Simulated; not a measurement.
Timings for C2Br2F4: revPBE and B3LYP

C2Br2F4 (SMILES FC(F)(Br)C(F)(F)Br) has 8 atoms, and is taken here as neutral and with spin multiplicity 3, which need not be its ground state. A run at the B3LYP-D4/def2-TZVP level (282 basis functions) took 21 min, on 2 threads of an AMD EPYC (Zen 3).

Neighbour distances: C–Br 1.96 Å, C–F 1.34 Å, C–C 1.56 Å. Single point with forces, computed with an electronic-structure code. Settings: def2-TZVP (282 functions); unrestricted. B3LYP-D4 took 21 min on 2 threads of an AMD EPYC (Zen 3). Result: energy −5623.96118 hartree, dipole 0.23 D.

Another geometry was used too. Neighbour distances: C–Br 1.91 to 1.96 Å, C–F 1.33 to 1.35 Å, C–C 1.54 Å. The geometry need not be a minimum. Single point with forces, run with an electronic-structure code. Settings: STO-3G (66 functions); unrestricted. revPBE-D4 took 14 s on 2 threads of an AMD EPYC 7R13 (Zen 3). Result: energy −5560.05107 hartree, dipole 1.79 D.

The B3LYP-D4/def2-TZVP run was launched with:
    dft run input.yaml --threads 2 --pin off --max-ram 6144MiB --backend cpu --events-out ev --progress --plain --runs-dir out

Each time is the wall time of a single run on a host shared with other jobs, which makes it rough. The program was a development build of December 2026, and later builds may differ in speed. Unless noted, its times include a search for a lower state from other starts. The results hold for the settings shown, and need not be converged.
